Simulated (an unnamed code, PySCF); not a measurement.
# Timings for BGeAsH6O: r²SCAN and more

BGeAsH6O (SMILES [GeH3][O]B[AsH2]) has 10 atoms, and is taken here as neutral and with spin multiplicity 1.

Neighbour distances include: Ge–O 1.74 Å, B–As 2.04 Å, B–O 1.32 Å, As–H 1.50 to 1.51 Å. Single points, run with the unnamed code. Each run used 2 threads of an AMD EPYC (Zen 3).

| Method | Basis | Energy (hartree) | Wall time | Notes |
| --- | --- | --- | --- | --- |
| r²SCAN-D4 | def2-SVP (122 functions) | −4415.91517 | 6.7 s | no search from other starts |
| HF | STO-3G (52 functions) | −4362.83720 | 1.8 s |  |

No ratio is drawn from the two times, since the runs differ in settings.

Another geometry was used too. Neighbour distances include: Ge–O 1.74 Å, B–As 2.03 Å, B–O 1.32 Å, As–H 1.50 to 1.51 Å. TDDFT calculation with polarisability, run with PySCF 2.14.0 (with in-house routines). Settings: cc-pVTZ (230 functions); density fitting; ωB97X (6 singlets). Result: lowest singlet excitation 5.18 eV, HOMO–LUMO gap 10.80 eV.

The r²SCAN-D4/def2-SVP run was launched with `dft run input.yaml --threads 2 --pin off --max-ram 4350MiB --events-out events.jsonl --progress --plain --runs-dir runs`.

Times are wall-clock times, each measured once on a shared host, where other jobs can slow it. The times of the unnamed code are those of a development build of December 2026. Unless noted, its times include a search for a lower state from other starts. Results belong to these settings; their convergence is not shown here.
